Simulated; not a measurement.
# Timings for CH3Ga: PBE, CCSDT(Q) and more

CH3Ga has 5 atoms, and is taken here as neutral and with spin multiplicity 1. A run at the CCSDT(Q)/cc-pVTZ level (115 basis functions) finished in 9.5 s, on one NVIDIA H100 GPU and 2 threads of an AMD EPYC 7R13 (Zen 3).

Neighbour distances: Ga–C 1.91 Å, Ga–H 1.56 to 1.57 Å, C–H 1.09 Å. Single points, run with an electronic-structure code.

| Method | Basis | Energy (hartree) | Correlation energy (hartree) | Wall time | Hardware | Notes |
| --- | --- | --- | --- | --- | --- | --- |
| PBE | cc-pVTZ (115 functions) | −1964.28874 | – | 17 s | 1 thread, AMD EPYC 7R13 (Zen 3) | unrestricted |
| B97M-V | cc-pVTZ (115 functions) | −1964.27836 | – | 56 s | 1 thread, AMD EPYC 7R13 (Zen 3) | unrestricted |
| r²SCAN | cc-pVTZ (115 functions) | −1964.61391 | – | 35 s | 1 thread, AMD EPYC 7R13 (Zen 3) | unrestricted |
| HF | cc-pVTZ (115 functions) | −1962.78229 | – | 9.5 s | 1 thread, AMD EPYC 7R13 (Zen 3) | unrestricted |
| B3LYP | cc-pVTZ (115 functions) | −1964.70138 | – | 10 s | 1 thread, AMD EPYC 7R13 (Zen 3) | unrestricted |
| PBE0 | cc-pVTZ (115 functions) | −1964.33838 | – | 11 s | 1 thread, AMD EPYC 7R13 (Zen 3) | unrestricted |
| ωB97M-V | cc-pVTZ (115 functions) | −1964.50520 | – | 38 s | 1 thread, AMD EPYC 7R13 (Zen 3) | unrestricted |
| B2PLYP | cc-pVTZ (115 functions) | −1964.18772 | – | 20 s | 1 thread, AMD EPYC 7R13 (Zen 3) | 15 frozen orbitals; unrestricted |
| MP2 | 6-31G* (56 functions) | −1962.76536 | −0.32575 | 2.6 s | 1 thread, Intel Xeon 6975P-C (Granite Rapids) | 10 frozen orbitals; unrestricted |
| RPA@PBE | cc-pVTZ (115 functions) | −1963.14811 | −0.40791 | 22 s | 1 thread, AMD EPYC 7R13 (Zen 3) | 15 frozen orbitals; unrestricted |
| CCSD(T) | cc-pVDZ (56 functions) | −1977.92288 | −0.21862 | 0.99 s | 1 thread, Intel Xeon 6975P-C (Granite Rapids) | 15 frozen orbitals; unrestricted; no search from other starts; scalar-relativistic |
| CCSDT(Q) | cc-pVTZ (115 functions) | −1962.99933 | −0.26135 | 9.5 s | 1 × NVIDIA H100 + 2 threads, AMD EPYC 7R13 (Zen 3) | 15 frozen orbitals |

No ratio to PBE/cc-pVTZ is drawn for the higher levels, because of different hardware or settings or searches for a lower state. ⟨S²⟩ of the unrestricted determinant reaches 1.01, against 0.00 for a pure spin state.

The CCSDT(Q)/cc-pVTZ run was launched with `dft run in.yaml --threads 2 --pin off --events-out ev --progress --plain --max-ram 16896MiB --backend cuda --devices 0, --max-vram 18GiB`.

Times are wall-clock times, each measured once on a shared host, where other jobs can slow it. Other jobs may have used the GPU too. The program was a development build of December 2026, and later builds may differ in speed. Unless noted, its times include a search for a lower state from other starts. Results belong to these settings; their convergence is not shown here.
